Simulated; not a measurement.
# W23Se49 at 3 levels of theory: results, times and hardware

The system is a supercell of composition W23Se49 with a charge of +2 per cell. A run at the HSE06 level (72 atoms, 1×1×1 shifted k mesh) needed 3.0 min, on one NVIDIA H100 GPU and 4 threads of an AMD EPYC 7R13 (Zen 3), building on an earlier run.

Cell: 72 atoms, edges of 11.258, 11.258 and 12.826 Å, angles of 90°, 90° and 120°, 19.55 Å³ per atom. Single points with forces, computed with an electronic-structure code. Settings: spin-polarised; total moment held. Each one ran with one NVIDIA H100 GPU and 4 threads of an AMD EPYC 7R13 (Zen 3).

| Method | Basis | k mesh | Gap (eV) | Largest force (eV/Å) | Net moment (μB) | Wall time | Notes |
| --- | --- | --- | --- | --- | --- | --- | --- |
| PBE | PAW (an earlier set), 420 eV | 1×1×1 shifted | none | 0.010 | 2.00 | 9.7 s | started from an earlier run |
| r²SCAN | PAW (an earlier set), 500 eV | 2×2×2 shifted | none | 0.444 | 2.00 | 33 s |  |
| HSE06 | PAW (an earlier set), 420 eV | 1×1×1 shifted | – | 0.614 | – | 3.0 min | started from an earlier run; also populations, field gradients and analysis of states |

No ratio to PBE is drawn for r²SCAN or HSE06, since the runs differ in settings. At one k point in this cell, the results of HSE06 may be off.

Times are wall-clock times, each measured once on a host shared with other jobs, which makes it rough. Other jobs may have used the GPU too. The times of the program are those of a development build of December 2026. With spin, its times can include a search for a lower state. The 1×1×1 mesh is coarse, and a denser one would cost more. The results hold for the settings shown, and need not be converged.
